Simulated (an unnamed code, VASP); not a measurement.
# The cost of calculations on Bi8

The system is a slab of composition Bi8. A run at the r²SCAN level (8 atoms, 6×6×1 k mesh) needed 2.1 h in VASP, with 1 MPI rank on a virtual AMD Turin.

Starting cell: 8 atoms, edges of 4.535, 4.535 and 28.286 Å, angles of 90°, 90° and 120°. Relaxation of the atoms, computed with the unnamed code. Settings: plane waves to 420 eV with PAW; a 9×9×1 k mesh; no spin polarisation; PBE-D3(BJ). Result: no gap.

Another structure of this composition: 8 atoms, edges of 3.464, 3.463 and 31.120 Å, angles of 90°, 90° and 60°. Single point with forces and stress, run with VASP 6.6.1. Settings: plane waves to 520 eV with PAW (Bi_d); a 6×6×1 k mesh; no spin polarisation. r²SCAN took 2.1 h with 1 MPI rank on a virtual AMD Turin. Result: no gap, largest force 0.546 eV/Å.

The forces show that the atoms are well away from equilibrium. The time of r²SCAN includes a first step with PBE, which took 9.0 min. A busy host probably lengthened the run of r²SCAN.

Each step of the r²SCAN run was launched with `mpirun -np 1 vasp_std > vasp.out`.

Times are wall-clock times, each measured once on a host shared with other jobs, which makes it rough. The unnamed code was a development build of December 2026. Results belong to these settings; their convergence is not shown here.
